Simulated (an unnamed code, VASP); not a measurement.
# How long does HSE06 take for La?

The system is a crystal of composition La. A run at the HSE06 level (4 atoms, 5×5×2 k mesh) needed 63 s in the unnamed code, on 4 threads of an Arm Neoverse N1.

Cell: 4 atoms, space group P6_3/mmc, edges of 3.770, 3.770 and 12.159 Å, angles of 90°, 90° and 120°, 37.42 Å³ per atom. Single points with forces and stress, computed with the unnamed code. Settings: no spin polarisation.

| Method | Basis | k mesh | Gap (eV) | Pressure (GPa) | Wall time | Hardware | Notes |
| --- | --- | --- | --- | --- | --- | --- | --- |
| PBE | PAW, 420 eV | 6×6×2 | none | 0.0 | 4.7 s | 2 threads, Intel Xeon at 2.7 GHz |  |
| PBEsol | PAW (an earlier set), 420 eV | 5×5×2 | none | −2.0 | 4.0 s | 4 threads, Arm Neoverse N1 | also populations and field gradients |
| r²SCAN | PAW (an earlier set), 500 eV | 10×10×3 | none | 0.0 | 14 s | 4 threads, Arm Neoverse N1 | also populations and field gradients |
| HSE06 | PAW (an earlier set), 420 eV | 5×5×2 | none | 1.3 | 63 s | 4 threads, Arm Neoverse N1 | also populations and field gradients |
| PBE0 | PAW, 420 eV | 5×5×2 | none | 1.4 | 50 s | 2 threads, Intel Xeon 6975P-C (Granite Rapids) | also DOS and fields on a grid |

At the same numerical settings on the same kind of machine, HSE06 took about 16 times as long as PBEsol. No ratio to PBEsol is drawn for r²SCAN or PBE0, since the runs differ in hardware or settings.

The starting cell is the same as above. Relaxations of cell and atoms, run with VASP 6.6.1. Settings: plane waves to 600 eV with PAW (La); a 12×12×3 k mesh; no spin polarisation. Each one ran with 1 MPI rank on an Intel Xeon 6975P-C (Granite Rapids).

| Method | Relaxed volume (Å³/atom) | Gap (eV) |
| --- | --- | --- |
| PBE-D3(BJ) | 34.54 | none |
| r²SCAN | 37.37 | none |

The cell relaxes to 37.37 Å³ per atom with r²SCAN, against 34.54 with PBE-D3(BJ).

The HSE06 run was launched with `dft run input.yaml --threads 4 --pin off --max-ram 8192MiB --backend cpu --events-out ev --progress --plain --runs-dir out`.

Times are wall-clock times, each measured once on a host shared with other jobs, which makes it rough. The times of the unnamed code are those of a development build of December 2026. Some runs may not have reached the lowest state. Results belong to these settings; their convergence is not shown here.
